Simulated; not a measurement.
# C5H8F3InN2: results and run times by method

C5H8F3InN2 has 19 atoms, and is taken here with a charge of +1 and with spin multiplicity 2. A run at the B2PLYP/def2-TZVP level (408 basis functions) finished in 62 s, on 4 threads of an Arm Neoverse V2, building on an earlier run. Every run below took under five minutes.

Neighbour distances include: In–F 1.99 to 2.01 Å, In–C 2.24 Å, C–N 1.36 to 1.46 Å, C–C 1.38 Å. Single points, run with an electronic-structure code. Settings: def2-TZVP (408 functions); unrestricted; no search from other starts; core potential. Each one ran with 4 threads of an Arm Neoverse V2.

| Method | Energy (hartree) | Wall time | Notes |
| --- | --- | --- | --- |
| PBE-D4 | −793.87664 | 72 s | started from an earlier run |
| PBE0-D4 | −793.86964 | 3.8 min |  |
| B2PLYP | −793.86633 | 62 s | 14 frozen orbitals; started from an earlier run |

No ratio to PBE-D4 is drawn for PBE0-D4 or B2PLYP, because of different settings or a start from an earlier run.

The B2PLYP run was launched with `dft run in.yaml --threads 4 --pin off --events-out ev --progress --plain --max-ram 6963MiB`.

Times are wall-clock times, each measured once on a host shared with other jobs, which makes it rough. The program was a development build of December 2026, and later builds may differ in speed. Results belong to these settings; their convergence is not shown here.
